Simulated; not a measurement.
# Timings for C5H5: PBE, CCSD(T) and more

C5H5 has 10 atoms, and is taken here with a charge of −1 and with spin multiplicity 1. A run at the CCSD(T)/def2-TZVPD level (230 basis functions) took 4.5 min, on 4 threads of an Intel Xeon at 2.5 GHz, building on an earlier run.

Neighbour distances: C–C 1.42 Å, C–H 1.10 Å. Single points, run with an electronic-structure code. Settings: def2-TZVPD (230 functions); no search from other starts; started from an earlier run. Each run used 4 threads of an Intel Xeon at 2.5 GHz.

| Method | Energy (hartree) | Correlation energy (hartree) | HOMO–LUMO gap (eV) | Wall time | Notes |
| --- | --- | --- | --- | --- | --- |
| BLYP-D4 | −193.52594 | – | 2.79 | 4.5 s |  |
| PBE-D4 | −193.34802 | – | 2.96 | 3.9 s |  |
| B97M-V | −193.60037 | – | 3.11 | 13 s |  |
| r²SCAN-D4 | −193.47782 | – | 3.72 | 8.0 s | also forces |
| HF | −192.26661 | – | 7.70 | 5.5 s |  |
| HSE06-D4 | −193.35216 | – | 3.71 | 7.5 s |  |
| PBE0-D4 | −193.36406 | – | 4.41 | 5.5 s |  |
| r²SCAN0-D4 | −193.45607 | – | 4.91 | 8.1 s |  |
| PBE-QIDH | −193.31962 | – | – | 9.5 s | 5 frozen orbitals |
| RPA@PBE | −193.51738 | −1.29117 | – | 11 s | 5 frozen orbitals |
| CCSD(T) | −193.14948 | −0.88287 | – | 4.5 min | 5 frozen orbitals |

No ratio to PBE-D4 is drawn for the higher levels, because of different settings or a start from an earlier run. The highest filled level lies above zero in at least one run, where the extra charge is then held only by the finite basis.

Another geometry was used too. Neighbour distances: C–C 1.41 Å, C–H 1.09 Å. Single points, run with an electronic-structure code. Hardware for each run: 8 threads of an Arm Neoverse V1.

| Method | Basis | Energy (hartree) | Correlation energy (hartree) | Wall time | Notes |
| --- | --- | --- | --- | --- | --- |
| PBE-D4 | def2-TZVPPD (270 functions) | −193.34936 | – | 1.5 s |  |
| MP2 | def2-QZVPPD (474 functions) | −193.16100 | −0.87999 | 14 s | 5 frozen orbitals |

No cost ratio is given, since the runs differ in settings.

The CCSD(T)/def2-TZVPD run was launched with `dft run in.yaml --threads 4 --pin off --events-out ev --progress --plain --max-ram 3916MiB`.

Each time is the wall time of a single run on a host shared with other jobs, which makes it rough. The program was a development build of December 2026, and later builds may differ in speed. Unless noted, its times include a search for a lower state from other starts. Results belong to these settings; their convergence is not shown here.
